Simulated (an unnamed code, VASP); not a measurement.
# Be5Zn11Te5Se11: PBEsol and HSE06

The system is an interface cell of composition Be5Zn11Te5Se11. A run at the HSE06 level (32 atoms, 4×4×1 k mesh) finished in 41 s in the unnamed code, on one NVIDIA GB200 GPU and 8 threads of an Arm Neoverse V2.

Cell: 32 atoms, edges of 3.963, 3.963 and 45.171 Å, angles of 90°. Single point with forces, populations and analysis of states, computed with the unnamed code. Settings: plane waves to 420 eV with PAW; a 4×4×1 k mesh; no spin polarisation. HSE06 took 41 s on one NVIDIA GB200 GPU and 8 threads of an Arm Neoverse V2. Result: gap 1.93 eV, largest force 0.167 eV/Å.

The cell is the same as above. Single point with forces and stress, run with VASP 6.6.1. Settings: plane waves to 520 eV with PAW (Be, Se, Te, Zn); a 6×6×1 k mesh; no spin polarisation. PBEsol result: gap 0.92 eV, largest force 0.017 eV/Å.

The HSE06 run was launched with `dft run in.yaml --threads 8 --pin off --max-ram 118750MiB --runs-dir r --events-out ev --progress --plain --backend cuda --devices 0, --max-vram 170GiB`.

Each time is the wall time of a single run on a shared host, where other jobs can slow it. Other jobs may have used the GPU too. The unnamed code was a development build of December 2026, and later builds may differ in speed. Gaps lie between the cell's highest filled and lowest empty level on the k mesh. The results hold for the settings shown, and need not be converged.
